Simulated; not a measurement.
# BGeNH6: results and run times by method

BGeNH6 has 9 atoms, and is taken here as neutral and with spin multiplicity 1. A run at the r²SCAN-D4/def2-SVP level (90 basis functions) took 0.78 s, on 2 threads of an Intel Xeon 6975P-C (Granite Rapids). Every run below took under ten seconds.

Neighbour distances: B–N 1.39 Å, Ge–H 1.62 to 1.63 Å, N–H 1.01 Å, B–H 1.17 Å. No bond of normal length joins BNH4 and GeH2, which come within 2.44 Å. Single points, run with an electronic-structure code. Each one ran with 2 threads of an Intel Xeon 6975P-C (Granite Rapids).
- r²SCAN-D4 (def2-SVP, 90 functions; no search from other starts): 0.78 s; energy −2159.81096 hartree
- HF (STO-3G, 34 functions): 0.12 s; energy −2133.29598 hartree

No cost ratio is given, since the runs differ in settings.

The r²SCAN-D4/def2-SVP run was launched with `dft run input.yaml --threads 2 --pin off --max-ram 4350MiB --events-out events.jsonl --progress --plain --runs-dir runs`.

Each time is the wall time of a single run on a shared host, where other jobs can slow it. The program was a development build of December 2026, and later builds may differ in speed. Unless noted, its times include a search for a lower state from other starts. The results hold for the settings shown, and need not be converged.
